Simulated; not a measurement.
# InSiNH5: results and run times by method

InSiNH5 has 8 atoms, and is taken here as neutral and with spin multiplicity 2. A run at the r²SCAN-D4/def2-SVP level (83 basis functions) needed 2.9 s, on 2 threads of an Intel Xeon at 2.7 GHz. Every run below took under ten seconds.

Neighbour distances: In–Si 2.84 Å, Si–N 1.98 Å, Si–H 1.52 Å, N–H 1.01 to 1.04 Å. No bond of normal length joins InSiNH4 and H, which come within 1.55 Å. Single points, run with an electronic-structure code. Settings: unrestricted. Hardware for each run: 2 threads of an Intel Xeon at 2.7 GHz.

| Method | Basis | Energy (hartree) | Wall time | Notes |
| --- | --- | --- | --- | --- |
| r²SCAN-D4 | def2-SVP (83 functions) | −537.19531 | 2.9 s | no search from other starts; core potential |
| HF | STO-3G (46 functions) | −6024.94283 | 1.5 s |  |

No cost ratio is given, since the runs differ in settings.

The r²SCAN-D4/def2-SVP run was launched with `dft run input.yaml --threads 2 --pin off --max-ram 4350MiB --events-out events.jsonl --progress --plain --runs-dir runs`.

Each time is the wall time of a single run on a host shared with other jobs, which makes it rough. The program was a development build of December 2026, and later builds may differ in speed. Unless noted, its times include a search for a lower state from other starts. The results hold for the settings shown, and need not be converged.
